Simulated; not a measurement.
# CH2AlLiO at 6 levels of theory: results, times and hardware

CH2AlLiO has 6 atoms, and is taken here as neutral and with spin multiplicity 1. A run at the CCSD(T)/def2-TZVPP level (151 basis functions) needed 16 s, on 2 threads of an Arm Neoverse V1. Every run below took under a minute.

Neighbour distances include: Al–C 1.91 Å, Li–Al 3.02 Å, C–O 1.48 Å, Li–O 1.76 Å. Single points, run with an electronic-structure code. Settings: def2-TZVPP (151 functions). Each run used 2 threads of an Arm Neoverse V1.
- PBE-D4: 1.5 s; energy −364.19783 hartree
- r²SCAN-D4: 3.2 s; energy −364.38558 hartree
- B3LYP-D4: 1.9 s; energy −364.52114 hartree
- PBE0-D4: 1.9 s; energy −364.22165 hartree, HOMO–LUMO gap 3.41 eV
- ωB97M-V: 7.5 s; energy −364.42105 hartree
- CCSD(T) (7 frozen orbitals): 16 s; energy −363.81431 hartree, correlation energy −0.56198 hartree

With matching settings and hardware, r²SCAN-D4 took about 2.1 times as long as PBE-D4, ωB97M-V about 5.0 times and CCSD(T) about 11 times.

The CCSD(T) run was launched with `dft run in.yaml --threads 2 --pin off --events-out ev --progress --plain --max-ram 4352MiB`.

Each time is the wall time of a single run on a shared host, where other jobs can slow it. The times of the program are those of a development build of December 2026. Unless noted, its times include a search for a lower state from other starts. The results hold for the settings shown, and need not be converged.
